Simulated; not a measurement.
# K8Zn8SiF24 at 2 levels of theory: results, times and hardware

The system is a supercell of composition K8Zn8SiF24 with a charge of −1 per cell. A run at the HSE06 level (41 atoms, 1×1×1 shifted k mesh) finished in 4.9 min, on 7 threads of an Arm Neoverse V2. Every run below took under ten minutes.

Cell: 41 atoms, edges of 8.105 Å, angles of 90°, 12.98 Å³ per atom. Single point with forces, populations and analysis of states, run with an electronic-structure code. Settings: plane waves to 420 eV with PAW; a 1×1×1 shifted k mesh; spin-polarised; symmetry off. HSE06 took 4.9 min on 7 threads of an Arm Neoverse V2. Result: gap 2.45 eV, largest force 0.225 eV/Å, net moment 1.00 μB.

Starting cell: 41 atoms, edges of 8.105 Å, angles of 90°, 12.98 Å³ per atom. Its atoms' positions may differ from those above. Relaxation of the atoms, run with an electronic-structure code. Further output: populations. Settings: plane waves to 420 eV with PAW; a 1×1×1 shifted k mesh; spin-polarised; symmetry off. PBEsol took 3.4 min on 7 threads of an Arm Neoverse V2. Result: gap 1.11 eV, net moment 1.00 μB.

The HSE06 run was launched with `dft run in.yaml --threads 7 --pin off --max-ram 13300MiB --runs-dir r --events-out ev --progress --plain`.

Each time is the wall time of a single run on a shared host, where other jobs can slow it. The program was a development build of December 2026, and later builds may differ in speed. With spin, its times can include a search for a lower state. Gaps lie between the cell's highest filled and lowest empty level on the k mesh. The 1×1×1 mesh is coarse, and a denser one would cost more. Results belong to these settings; their convergence is not shown here.
